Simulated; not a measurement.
[The picture that belongs here is missing.]

System: U⁷⁹⁺ (Z = 92, 13 electrons), configuration [Ne] 3s2 7f1. Theory: non-relativistic Kohn-Sham, PBE, spin-unpolarised, spherical densities, point nucleus (computed with the in-house radial solver).

```
Z 92
configuration [Ne] 3s2 7f1
relativity non-relativistic
functional pbe,pbe
spin unpolarised
nucleus point
```

The plot shows the electron density ρ(r) on a logarithmic scale.

### What does the plot show?

The density falls from 510000 electrons/bohr³ at the inner end (r = 0.00055 bohr) to 0.001 at r = 1.50 bohr, a common measure of the size of an atom or ion. The highest occupied orbital, 7f (⟨r⟩ = 0.837 bohr, −1779 eV), is also the most diffuse and sets the fall-off far out: over the last part drawn ln ρ falls by 15 per bohr, against 2√(−2ε) = 23 for the pure exponential. At the nucleus d ln ρ/dr is −180 per bohr, near the cusp value −2Z = −184. The steps in the slope mark the shells; the radial density has its minima at 0.023 and 0.41 bohr.

Cost: the run behind this needed 0.03 s (wall time) on one thread (processor not recorded).
